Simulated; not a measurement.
# Li64SiO31: results and run times by method

The system is a supercell of composition Li64SiO31 with a charge of −2 per cell. A run at the HSE06 level (96 atoms, 1×1×1 shifted k mesh) finished in 3.2 min, on 7 threads of an Arm Neoverse V2.

Cell: 96 atoms, edges of 9.160 Å, angles of 90°, 8.01 Å³ per atom. Single point with forces, populations and analysis of states, computed with an electronic-structure code. Settings: plane waves to 420 eV with PAW; a 1×1×1 shifted k mesh; no spin polarisation; symmetry off. HSE06 took 3.2 min on 7 threads of an Arm Neoverse V2. Result: gap 2.82 eV, largest force 0.099 eV/Å.

Starting cell: 96 atoms, edges of 9.160 Å, angles of 90°, 8.01 Å³ per atom. Its atoms' positions may differ from those above. Relaxation of the atoms, run with an electronic-structure code. Further output: populations. Settings: plane waves to 420 eV with PAW; a 1×1×1 shifted k mesh; no spin polarisation; symmetry off. PBEsol took 35 s on 7 threads of an Arm Neoverse V2. Result: gap 1.83 eV.

The HSE06 run was launched with `dft run in.yaml --threads 7 --pin off --max-ram 13300MiB --runs-dir r --events-out ev --progress --plain`.

Each time is the wall time of a single run on a shared host, where other jobs can slow it. The program was a development build of December 2026, and later builds may differ in speed. Gaps lie between the cell's highest filled and lowest empty level on the k mesh. Results belong to these settings; their convergence is not shown here.
